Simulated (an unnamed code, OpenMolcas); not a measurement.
# CH3NO at 15 levels of theory: results, times and hardware

CH3NO has 6 atoms, and is taken here as neutral and with spin multiplicity 1. A run at the CCSD(T)/def2-TZVPP level (135 basis functions) took 3.9 s in the unnamed code, on 2 threads of an Intel Xeon 6975P-C (Granite Rapids).

Neighbour distances include: C–O 1.34 Å, C–N 1.26 Å, O–H 0.97 Å, N–H 1.01 Å. Single points, computed with the unnamed code. Hardware for each run: 2 threads of an Intel Xeon 6975P-C (Granite Rapids).

| Method | Basis | Energy (hartree) | Correlation energy (hartree) | HOMO–LUMO gap (eV) | Wall time | Notes |
| --- | --- | --- | --- | --- | --- | --- |
| BLYP-D4 | def2-TZVPP (135 functions) | −169.91670 | – | – | 0.50 s |  |
| PBE-D4 | def2-TZVPP (135 functions) | −169.76107 | – | – | 0.50 s |  |
| B97M-V | def2-TZVPP (135 functions) | −169.91651 | – | – | 1.6 s |  |
| r²SCAN-D4 | def2-TZVPP (135 functions) | −169.85973 | – | – | 0.80 s |  |
| B3LYP-D4 | def2-TZVPP (135 functions) | −169.95772 | – | – | 0.60 s |  |
| PBE0-D4 | def2-TZVPP (135 functions) | −169.76116 | – | 8.65 | 0.55 s |  |
| ωB97M-V | def2-TZVPP (135 functions) | −169.89088 | – | – | 1.6 s |  |
| B2PLYP | def2-TZVPP (135 functions) | −169.82552 | – | – | 1.0 s | 3 frozen orbitals |
| MP2 | def2-QZVPP (261 functions) | −169.64556 | −0.64735 | – | 3.5 s | 3 frozen orbitals |
| RPA@PBE | def2-TZVPP (135 functions) | −169.89790 | −0.94217 | – | 1.1 s | 3 frozen orbitals |
| CCSD(T) | def2-TZVPP (135 functions) | −169.63129 | −0.64107 | – | 3.9 s | 3 frozen orbitals |

With matching settings and hardware, B2PLYP/def2-TZVPP took about 0.62 times as long as B97M-V/def2-TZVPP, RPA@PBE/def2-TZVPP about 0.66 times and CCSD(T)/def2-TZVPP about 2.4 times. A ratio under one can come from fewer iterations or a quieter host. No ratio to B97M-V/def2-TZVPP is drawn for B3LYP-D4/def2-TZVPP, PBE0-D4/def2-TZVPP or MP2/def2-QZVPP, because of different settings or a very short run.

Another geometry was used too. Neighbour distances include: C–O 1.33 Å, C–N 1.25 Å, O–H 0.97 Å, N–H 1.01 Å. Single points, run with OpenMolcas 26.06. Hardware for each run: 1 thread of an Arm Neoverse V2.

| Method | Basis | Energy (hartree) | Correlation energy (hartree) | HOMO–LUMO gap (eV) | Dipole (D) | Notes |
| --- | --- | --- | --- | --- | --- | --- |
| SVWN5 | 6-311+G** (84 functions) | −168.58831 | – | 5.71 | 1.03 | also forces |
| HF | def2-SVP (57 functions) | −168.78431 | – | 16.49 | 1.18 | also forces |
| PBE0 | def2-SVP (57 functions) | −169.55673 | – | 8.69 | 0.87 | also forces |
| MP2 | def2-SVP (57 functions) | −169.26546 | −0.48115 | – | – | 3 frozen orbitals |
| CCSD | pcseg-1 (57 functions) | −169.37334 | −0.50270 | – | – | 3 frozen orbitals |

No ratio to SVWN5/6-311+G** is drawn for PBE0/def2-SVP, MP2/def2-SVP or CCSD/pcseg-1, since the runs differ in settings.

The CCSD(T)/def2-TZVPP run was launched with `dft run in.yaml --threads 2 --pin off --events-out ev --progress --plain --max-ram 4352MiB`.

Each time is the wall time of a single run on a host shared with other jobs, which makes it rough. The times of the unnamed code are those of a development build of December 2026. Unless noted, its times include a search for a lower state from other starts. The results hold for the settings shown, and need not be converged.
